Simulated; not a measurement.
Timings for GeOCl: PBE, CCSDT(Q) and more

GeOCl has 3 atoms, and is taken here with a charge of +1 and with spin multiplicity 3, which need not be its ground state. A run at the CCSDT(Q)/cc-pVDZ level (59 basis functions) finished in 1.9 min, on 1 thread of an Arm Neoverse V1. Every run below took under five minutes.

Neighbour distances: Ge–Cl 2.17 Å, Ge–O 1.66 Å. Single points, computed with an electronic-structure code. Settings: unrestricted. Hardware for each run: 1 thread of an Arm Neoverse V1.

Method    Basis                   Energy (hartree)  Correlation energy (hartree)  Wall time  Notes
PBE       cc-pVDZ (59 functions)  −2611.42876       –                             8.0 s
r²SCAN    cc-pVDZ (59 functions)  −2611.92204       –                             18 s       also forces
HF        cc-pVDZ (59 functions)  −2609.35511       –                             6.5 s
B3LYP     cc-pVDZ (59 functions)  −2612.05385       –                             4.8 s
BHLYP     cc-pVDZ (59 functions)  −2611.94379       –                             5.5 s
ωB97M-V   cc-pVDZ (59 functions)  −2611.83938       –                             23 s       also forces
B2PLYP    cc-pVDZ (59 functions)  −2611.37485       –                             7.5 s      20 frozen orbitals
RPA@PBE   cc-pVDZ (59 functions)  −2609.87848       −0.61798                      13 s       20 frozen orbitals
CCSD(T)   cc-pVDZ (59 functions)  −2609.72492       −0.36980                      45 s       20 frozen orbitals; also forces
CCSDT     STO-3G (32 functions)   −2580.02357       −0.08907                      23 s       15 frozen orbitals; also forces
CCSDT(Q)  cc-pVDZ (59 functions)  −2609.72895       −0.37382                      1.9 min    20 frozen orbitals

No ratio to PBE/cc-pVDZ is drawn for the higher levels, because of different settings or searches for a lower state. CCSDT(Q)/cc-pVDZ lies 4.03 millihartree below CCSD(T)/cc-pVDZ.

The CCSDT(Q)/cc-pVDZ run was launched with:
    dft run in.yaml --threads 1 --pin off --events-out ev --progress --plain --max-ram 2393MiB

Times are wall-clock times, each measured once on a shared host, where other jobs can slow it. The times of the program are those of a development build of December 2026. Unless noted, its times include a search for a lower state from other starts. Results belong to these settings; their convergence is not shown here.
